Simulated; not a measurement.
# The cost of calculations on AsH2F

AsH2F has 4 atoms, and is taken here with a charge of +1 and with spin multiplicity 2. A run at the CCSDT(Q)/cc-pVDZ level (51 basis functions) needed 29 s, on 1 thread of an Arm Neoverse V2.

Neighbour distances: As–F 1.75 Å, As–H 1.53 Å. Single points, run with an electronic-structure code.

| Method | Basis | Energy (hartree) | Correlation energy (hartree) | Wall time | Hardware | Notes |
| --- | --- | --- | --- | --- | --- | --- |
| PBE | cc-pVDZ (51 functions) | −2336.06937 | – | 2.2 s | 1 thread, Arm Neoverse V2 | unrestricted |
| revPBE | cc-pVDZ (51 functions) | −2336.29515 | – | 2.2 s | 1 thread, Arm Neoverse V2 | unrestricted |
| r²SCAN | cc-pVDZ (51 functions) | −2336.44458 | – | 2.7 s | 1 thread, Arm Neoverse V2 | unrestricted |
| HF | cc-pVDZ (51 functions) | −2334.40147 | – | 0.75 s | 1 thread, Arm Neoverse V2 | unrestricted |
| B3LYP | cc-pVDZ (51 functions) | −2336.53836 | – | 1.6 s | 1 thread, Arm Neoverse V2 | unrestricted |
| PBE0 | cc-pVDZ (51 functions) | −2336.12720 | – | 1.7 s | 1 thread, Arm Neoverse V2 | unrestricted |
| ωB97M-V | cc-pVDZ (51 functions) | −2336.33805 | – | 7.5 s | 1 thread, Arm Neoverse V2 | unrestricted |
| B2PLYP | cc-pVDZ (51 functions) | −2336.00170 | – | 3.1 s | 1 thread, Arm Neoverse V2 | 15 frozen orbitals; unrestricted |
| MP2 | cc-pVDZ (51 functions) | −2334.68876 | −0.28728 | 0.99 s | 1 thread, Arm Neoverse V2 | 15 frozen orbitals; unrestricted |
| RPA@PBE | cc-pVDZ (51 functions) | −2334.84644 | −0.48835 | 3.4 s | 1 thread, Arm Neoverse V2 | 15 frozen orbitals; unrestricted |
| CCSD(T) | cc-pVDZ (51 functions) | −2334.71676 | −0.31529 | 3.9 s | 1 thread, Arm Neoverse V2 | 15 frozen orbitals; unrestricted |
| CCSD(T) | def2-TZVPP (107 functions) | −2334.88739 | −0.40744 | 9.0 s | 1 × NVIDIA H100 + 2 threads, AMD EPYC 7R13 (Zen 3) | 15 frozen orbitals; restricted open-shell |
| CCSDT(Q) | cc-pVDZ (51 functions) | −2334.71872 | −0.31723 | 29 s | 1 thread, Arm Neoverse V2 | 15 frozen orbitals; unrestricted |

No ratio to PBE/cc-pVDZ is drawn for the higher levels, because of different hardware or settings or searches for a lower state. CCSDT(Q)/cc-pVDZ lies 1.96 millihartree below CCSD(T)/cc-pVDZ.

The CCSDT(Q)/cc-pVDZ run was launched with `dft run in.yaml --threads 1 --pin off --events-out ev --progress --plain --max-ram 2393MiB`.

Times are wall-clock times, each measured once on a host shared with other jobs, which makes it rough. Other jobs may have used the GPU too. The program was a development build of December 2026, and later builds may differ in speed. Unless noted, its times include a search for a lower state from other starts. The results hold for the settings shown, and need not be converged.
